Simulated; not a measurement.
# CH5FO2Sn: results and run times by method

CH5FO2Sn (SMILES [CH3][Sn]([OH])([OH])[F]) has 10 atoms, and is taken here as neutral and with spin multiplicity 3, which need not be its ground state. A run at the B2PLYP/def2-mTZVPP level (152 basis functions) took 33 s, on 4 threads of an Arm Neoverse V1. Every run below took under a minute.

Neighbour distances include: Sn–F 1.92 Å, Sn–O 1.94 to 1.95 Å, Sn–C 2.11 Å, O–H 0.96 Å. Single points, computed with an electronic-structure code. Each one ran with 4 threads of an Arm Neoverse V1.

| Method | Basis | Energy (hartree) | Correlation energy (hartree) | Wall time | Notes |
| --- | --- | --- | --- | --- | --- |
| PBE | def2-mTZVPP (152 functions) | −505.39622 | – | 15 s | restricted open-shell; core potential |
| B2PLYP | def2-mTZVPP (152 functions) | −505.18948 | – | 33 s | 8 frozen orbitals; unrestricted; core potential; also forces |
| RPA@r²SCAN | STO-3G (52 functions) | −6249.48021 | −0.47420 | 20 s | 22 frozen orbitals; unrestricted |

No ratio to PBE/def2-mTZVPP is drawn for B2PLYP/def2-mTZVPP or RPA@r²SCAN/STO-3G, since the runs differ in settings.

The B2PLYP/def2-mTZVPP run was launched with `dft run in.yaml --threads 4 --pin off --events-out ev --progress --plain --max-ram 10444MiB`.

Each time is the wall time of a single run on a host shared with other jobs, which makes it rough. The program was a development build of December 2026, and later builds may differ in speed. Unless noted, its times include a search for a lower state from other starts. The results hold for the settings shown, and need not be converged.
